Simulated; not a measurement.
# C3H6Be: results and run times by method

C3H6Be (SMILES [BeH][CH]1CC1) has 10 atoms, and is taken here as neutral and with spin multiplicity 1. A run at the r²SCAN-D4/def2-SVP level (81 basis functions) needed 3.3 s, on 1 thread of an Intel Xeon at 2.5 GHz (Skylake/Cascade Lake). Every run below took under ten seconds.

Neighbour distances: C–C 1.48 to 1.52 Å, Be–C 1.65 Å, C–H 1.08 Å, Be–H 1.28 Å. Single points, run with an electronic-structure code. Each run used 1 thread of an Intel Xeon at 2.5 GHz (Skylake/Cascade Lake).
- r²SCAN-D4 (def2-SVP, 81 functions; no search from other starts): 3.3 s; energy −132.41712 hartree
- HF (STO-3G, 26 functions): 0.43 s; energy −130.07518 hartree

No ratio is drawn from the two times, since the runs differ in settings.

The r²SCAN-D4/def2-SVP run was launched with `dft run input.yaml --threads 1 --pin off --max-ram 2610MiB --events-out events.jsonl --progress --plain --runs-dir runs`.

Times are wall-clock times, each measured once on a host shared with other jobs, which makes it rough. The program was a development build of December 2026, and later builds may differ in speed. Unless noted, its times include a search for a lower state from other starts. Results belong to these settings; their convergence is not shown here.
